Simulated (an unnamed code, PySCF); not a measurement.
Timings for C2H2: PBE, CCSDT(Q) and more

C2H2 has 4 atoms, and is taken here with a charge of +1 and with spin multiplicity 2. A run at the CCSDT(Q)/cc-pVTZ level (88 basis functions) took 65 s in the unnamed code, on one NVIDIA H100 GPU and 2 threads of an AMD EPYC 7R13 (Zen 3).

Neighbour distances: C–C 1.29 Å, C–H 1.09 Å. Single points, computed with the unnamed code. Settings: unrestricted.

Method    Basis                       Energy (hartree)  Correlation energy (hartree)  Wall time  Hardware                                            Notes
PBE       cc-pVTZ (88 functions)      −76.76977         –                             15 s       1 × NVIDIA H100 + 2 threads, AMD EPYC 7R13 (Zen 3)
r²SCAN    cc-pVTZ (88 functions)      −76.82919         –                             16 s       1 × NVIDIA H100 + 2 threads, AMD EPYC 7R13 (Zen 3)
HF        cc-pVTZ (88 functions)      −76.42924         –                             2.0 s      1 thread, AMD EPYC 7R13 (Zen 3)
B3LYP     cc-pVTZ (88 functions)      −76.87799         –                             14 s       1 × NVIDIA H100 + 2 threads, AMD EPYC 7R13 (Zen 3)
PBE0      cc-pVTZ (88 functions)      −76.77387         –                             17 s       1 × NVIDIA H100 + 2 threads, AMD EPYC 7R13 (Zen 3)
ωB97M-V   cc-pVTZ (88 functions)      −76.83735         –                             21 s       1 × NVIDIA H100 + 2 threads, AMD EPYC 7R13 (Zen 3)
B2PLYP    cc-pVTZ (88 functions)      −76.79811         –                             19 s       1 × NVIDIA H100 + 2 threads, AMD EPYC 7R13 (Zen 3)  2 frozen orbitals
RPA@PBE   cc-pVTZ (88 functions)      −76.84915         −0.45579                      27 s       1 × NVIDIA H100 + 2 threads, AMD EPYC 7R13 (Zen 3)  2 frozen orbitals
CCSD(T)   cc-pVTZ (88 functions)      −76.70327         −0.27792                      29 s       1 × NVIDIA H100 + 2 threads, AMD EPYC 7R13 (Zen 3)  2 frozen orbitals
CCSD(T)   def2-QZVPP (174 functions)  −76.72175         −0.29080                      73 s       4 threads, Arm Neoverse V2                          2 frozen orbitals
CCSDT(Q)  cc-pVTZ (88 functions)      −76.70578         −0.28043                      65 s       1 × NVIDIA H100 + 2 threads, AMD EPYC 7R13 (Zen 3)  2 frozen orbitals

No ratio to PBE/cc-pVTZ is drawn for the higher levels, because of different hardware or settings or searches for a lower state. Some correlated runs don't start from the lowest Hartree–Fock determinant. ⟨S²⟩ of the unrestricted determinant reaches 1.06, against 0.75 for a pure spin state. CCSDT(Q)/cc-pVTZ lies 2.51 millihartree below CCSD(T)/cc-pVTZ. The T1 diagnostic reaches 0.061, so coupled cluster is less dependable here than usual. A busy host probably lengthened several of these runs.

Another geometry was used too. Neighbour distances: C–C 1.27 Å, C–H 1.12 Å. Single points, run with PySCF 2.14.0 (with in-house routines). Settings: unrestricted.

Method       Basis                        Energy (hartree)  Correlation energy (hartree)  Hardware                   Notes
BP86-D3(BJ)  6-31G* (32 functions)        −76.84656         –                             1 thread, Arm Neoverse V2  density fitting
HF           ma-def2-TZVP (82 functions)  −76.42614         –                             1 thread, Arm Neoverse V1  density fitting
PBE0-D3(BJ)  def2-TZVP (74 functions)     −76.77755         –                             1 thread, Arm Neoverse V1  density fitting
MP2          ma-def2-TZVP (82 functions)  −76.65159         −0.22542                      1 thread, Arm Neoverse V1  2 frozen orbitals
CCSD(T)      ma-def2-TZVP (82 functions)  −76.70061         −0.27444                      1 thread, Arm Neoverse V1  2 frozen orbitals

No ratio to BP86-D3(BJ)/6-31G* is drawn for PBE0-D3(BJ)/def2-TZVP, MP2/ma-def2-TZVP or CCSD(T)/ma-def2-TZVP, since the runs differ in hardware and settings. ⟨S²⟩ of the unrestricted determinant reaches 0.95, against 0.75 for a pure spin state. MP2/ma-def2-TZVP gives 82 % of the correlation energy of CCSD(T)/ma-def2-TZVP. The T1 diagnostic reaches 0.076, so coupled cluster is less dependable here than usual.

The CCSDT(Q)/cc-pVTZ run was launched with:
    dft run in.yaml --threads 2 --pin off --events-out ev --progress --plain --max-ram 24576MiB --backend cuda --devices 0, --max-vram 18GiB

Times are wall-clock times, each measured once on a host shared with other jobs, which makes it rough. Other jobs may have used the GPU too. The unnamed code was a development build of December 2026, and later builds may differ in speed. Unless noted, its times include a search for a lower state from other starts. The results hold for the settings shown, and need not be converged.
